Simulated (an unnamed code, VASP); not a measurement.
# The cost of calculations on BaAuO2

The system is a crystal of composition BaAuO2. A relaxation of cell and atoms at the r²SCAN+rVV10 level (8 atoms, 6×6×6 k mesh) needed 3.9 h in VASP, with 1 MPI rank on an Intel Xeon.

Starting cell: 8 atoms, space group I-42d, edges of 7.231 Å, angles of 140.9°, 140.9° and 56.5°, 18.65 Å³ per atom. Relaxation of cell and atoms, run with VASP 6.6.1. Settings: plane waves to 660 eV with PAW (Au, Ba_sv, O); a 6×6×6 k mesh; no spin polarisation. r²SCAN+rVV10 took 3.9 h with 1 MPI rank on an Intel Xeon. Result: relaxed volume 19.13 Å³/atom, no gap.

The time of r²SCAN+rVV10 includes a first relaxation with PBE, which took 42 min.

Starting cell: 8 atoms, space group I-42d, edges of 6.507 Å, angles of 131.5°, 131.5° and 71.1°, 18.94 Å³ per atom. Relaxation of cell and atoms, run with the unnamed code. Settings: plane waves to 420 eV with PAW; a 6×6×6 k mesh; no spin polarisation; PBEsol. Result: relaxed volume 18.64 Å³/atom, no gap.

Each step of the r²SCAN+rVV10 run was launched with `mpirun -np 1 vasp_std > vasp.out`.

Times are wall-clock times, each measured once on a shared host, where other jobs can slow it. The unnamed code was a development build of December 2026. The results hold for the settings shown, and need not be converged.
